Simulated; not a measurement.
Timings for CH3AlFGe: HF and r²SCAN

CH3AlFGe (SMILES [F][Al][CH2][GeH]) has 7 atoms, and is taken here as neutral and with spin multiplicity 2. A run at the r²SCAN-D4/def2-SVP level (93 basis functions) finished in 4.2 s, on 2 threads of an Intel Xeon Platinum 8375C (Ice Lake). Every run below took under ten seconds.

Neighbour distances include: Ge–C 2.01 Å, Al–F 1.66 Å, Al–C 2.03 Å, Ge–H 1.64 Å. Single points, computed with an electronic-structure code. Settings: unrestricted. Hardware for each run: 2 threads of an Intel Xeon Platinum 8375C (Ice Lake).

Method     Basis                    Energy (hartree)  Wall time  Notes
r²SCAN-D4  def2-SVP (93 functions)  −2458.63959       4.2 s      no search from other starts
HF         STO-3G (40 functions)    −2427.87864       1.1 s

No ratio is drawn from the two times, since the runs differ in settings.

The r²SCAN-D4/def2-SVP run was launched with:
    dft run input.yaml --threads 2 --pin off --max-ram 4350MiB --events-out events.jsonl --progress --plain --runs-dir runs

Times are wall-clock times, each measured once on a shared host, where other jobs can slow it. The program was a development build of December 2026, and later builds may differ in speed. Unless noted, its times include a search for a lower state from other starts. Results belong to these settings; their convergence is not shown here.
